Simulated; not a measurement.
# Timings for Mg2S2: PBE, PBE0 and more

Mg2S2 has 4 atoms, and is taken here as neutral and with spin multiplicity 1. A run at the PBE0-D4/def2-TZVP level (138 basis functions) finished in 1.1 s, on 4 threads of an Arm Neoverse V2, building on an earlier run. Every run below took under ten seconds.

Neighbour distances: S–S 2.23 Å, Mg–S 2.38 Å. Single points, computed with an electronic-structure code. Settings: def2-TZVP (138 functions); no search from other starts; started from an earlier run. Each one ran with 4 threads of an Arm Neoverse V2.

| Method | Energy (hartree) | HOMO–LUMO gap (eV) | Wall time |
| --- | --- | --- | --- |
| PBE-D4 | −1196.03764 | 0.63 | 0.85 s |
| r²SCAN-D4 | −1196.50381 | 0.63 | 2.1 s |
| PBE0-D4 | −1196.12369 | 1.41 | 1.1 s |

No ratio to PBE-D4 is drawn for r²SCAN-D4 or PBE0-D4, because of a start from an earlier run.

The PBE0-D4 run was launched with `dft run in.yaml --threads 4 --pin off --events-out ev --progress --plain --max-ram 3916MiB`.

Times are wall-clock times, each measured once on a shared host, where other jobs can slow it. The times of the program are those of a development build of December 2026. The results hold for the settings shown, and need not be converged.
